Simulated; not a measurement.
# How long does CCSD(T) take for C5H10Br2?

C5H10Br2 has 17 atoms, and is taken here with a charge of +1 and with spin multiplicity 2. A run at the CCSD(T)/def2-TZVPP level (391 basis functions) finished in 4.4 min, on one NVIDIA H100 GPU and 4 threads of an AMD EPYC 7R13 (Zen 3). Every run below took under five minutes.

Neighbour distances: C–Br 1.98 to 2.00 Å, C–C 1.51 to 1.53 Å, C–H 1.09 Å. Single points, computed with an electronic-structure code. Settings: unrestricted. Hardware for each run: one NVIDIA H100 GPU and 4 threads of an AMD EPYC 7R13 (Zen 3).

| Method | Basis | Energy (hartree) | Correlation energy (hartree) | Wall time | Notes |
| --- | --- | --- | --- | --- | --- |
| PBE-D4 | def2-TZVPP (391 functions) | −5343.58172 | – | 9.5 s |  |
| r²SCAN-D4 | def2-TZVPP (391 functions) | −5344.46284 | – | 11 s |  |
| B3LYP-D4 | def2-TZVPP (391 functions) | −5344.69111 | – | 11 s |  |
| PBE0-D4 | def2-TZVPP (391 functions) | −5343.77687 | – | 10 s |  |
| ωB97M-V | def2-TZVPP (391 functions) | −5344.18887 | – | 15 s |  |
| B2PLYP | def2-TZVPP (391 functions) | −5343.63463 | – | 11 s | 23 frozen orbitals |
| MP2 | def2-QZVPP (763 functions) | −5341.92847 | −2.08516 | 62 s | 23 frozen orbitals |
| CCSD(T) | def2-TZVPP (391 functions) | −5341.25480 | −1.51919 | 4.4 min | 23 frozen orbitals |

No ratio to PBE-D4/def2-TZVPP is drawn for the higher levels, because of different settings or searches for a lower state.

The CCSD(T)/def2-TZVPP run was launched with `dft run in.yaml --threads 4 --pin off --events-out ev --progress --plain --max-ram 63488MiB --backend cuda --devices 0, --max-vram 37GiB`.

Each time is the wall time of a single run on a shared host, where other jobs can slow it. Other jobs may have used the GPU too. The program was a development build of December 2026, and later builds may differ in speed. Unless noted, its times include a search for a lower state from other starts. The results hold for the settings shown, and need not be converged.
